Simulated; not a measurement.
# How long does PBE0 take for WNHCl4?

WNHCl4 has 7 atoms, and is taken here with a charge of −1 and with spin multiplicity 2. A run at the PBE0-D4/def2-TZVPD level (273 basis functions) took 18 s, on 4 threads of an Intel Xeon Platinum 8259CL (Cascade Lake). Every run below took under a minute.

Neighbour distances: W–Cl 2.33 Å, W–N 1.72 Å, N–H 1.02 Å. Single points, computed with an electronic-structure code. Settings: def2-TZVPD (273 functions); unrestricted; no search from other starts; core potential. Each one ran with 4 threads of an Intel Xeon Platinum 8259CL (Cascade Lake).

| Method | Energy (hartree) | Wall time | Notes |
| --- | --- | --- | --- |
| PBE-D4 | −1962.91554 | 7.0 s | started from an earlier run |
| BHLYP-D4 | −1963.50707 | 23 s | started from an earlier run |
| PBE0-D4 | −1963.00122 | 18 s |  |

No ratio to PBE-D4 is drawn for BHLYP-D4 or PBE0-D4, because of different settings or a start from an earlier run.

The PBE0-D4 run was launched with `dft run in.yaml --threads 4 --pin off --events-out ev --progress --plain --max-ram 4787MiB`.

Each time is the wall time of a single run on a host shared with other jobs, which makes it rough. The times of the program are those of a development build of December 2026. Results belong to these settings; their convergence is not shown here.
